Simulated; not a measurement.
# CH8AlNSi at 11 levels of theory: results, times and hardware

CH8AlNSi (SMILES N[SiH2][CH2][AlH2]) has 12 atoms, and is taken here as neutral and with spin multiplicity 1. A run at the CCSD(T)/def2-TZVPP level (258 basis functions) finished in 98 s, on 4 threads of an Arm Neoverse V1. Every run below took under five minutes.

Neighbour distances include: Si–N 1.72 Å, Si–C 1.86 Å, Al–C 1.95 Å, Si–H 1.49 to 1.50 Å. Single points, run with an electronic-structure code. Each run used 4 threads of an Arm Neoverse V1.

| Method | Basis | Energy (hartree) | Correlation energy (hartree) | HOMO–LUMO gap (eV) | Dipole (D) | Wall time | Notes |
| --- | --- | --- | --- | --- | --- | --- | --- |
| LDA | def2-TZVPP (258 functions) | −626.57670 | – | 3.63 | – | 1.4 s |  |
| revPBE-D4 | def2-TZVPP (258 functions) | −629.54595 | – | 3.85 | – | 2.1 s |  |
| B97M-V | def2-TZVPP (258 functions) | −629.53784 | – | 4.29 | – | 9.5 s |  |
| r²SCAN-D4 | def2-TZVPP (258 functions) | −629.55929 | – | 4.40 | 1.89 | 4.6 s | also forces |
| HSE06-D4 | def2-TZVPP (258 functions) | −629.30150 | – | 5.16 | – | 3.1 s |  |
| PBE0-D4 | def2-TZVPP (258 functions) | −629.32074 | – | 5.93 | – | 3.0 s |  |
| ωB97X-V | def2-TZVPP (258 functions) | −629.55761 | – | 10.25 | – | 8.0 s |  |
| PBE-QIDH | def2-TZVPP (258 functions) | −629.13085 | – | – | – | 5.5 s | 12 frozen orbitals |
| MP2 | def2-QZVPP (494 functions) | −628.57743 | −0.64488 | – | – | 20 s | 12 frozen orbitals |
| RPA@PBE | def2-TZVPP (258 functions) | −628.93320 | −1.07156 | – | – | 4.7 s | 12 frozen orbitals |
| CCSD(T) | def2-TZVPP (258 functions) | −628.58926 | −0.67809 | – | – | 98 s | 12 frozen orbitals |

On like hardware and at like settings, PBE-QIDH/def2-TZVPP took about 4.1 times as long as LDA/def2-TZVPP, RPA@PBE/def2-TZVPP about 3.5 times and CCSD(T)/def2-TZVPP about 73 times. No ratio to LDA/def2-TZVPP is drawn for r²SCAN-D4/def2-TZVPP or MP2/def2-QZVPP, since the runs differ in settings.

The CCSD(T)/def2-TZVPP run was launched with `dft run in.yaml --threads 4 --pin off --events-out ev --progress --plain --max-ram 10444MiB`.

Each time is the wall time of a single run on a shared host, where other jobs can slow it. The times of the program are those of a development build of December 2026. Unless noted, its times include a search for a lower state from other starts. The results hold for the settings shown, and need not be converged.
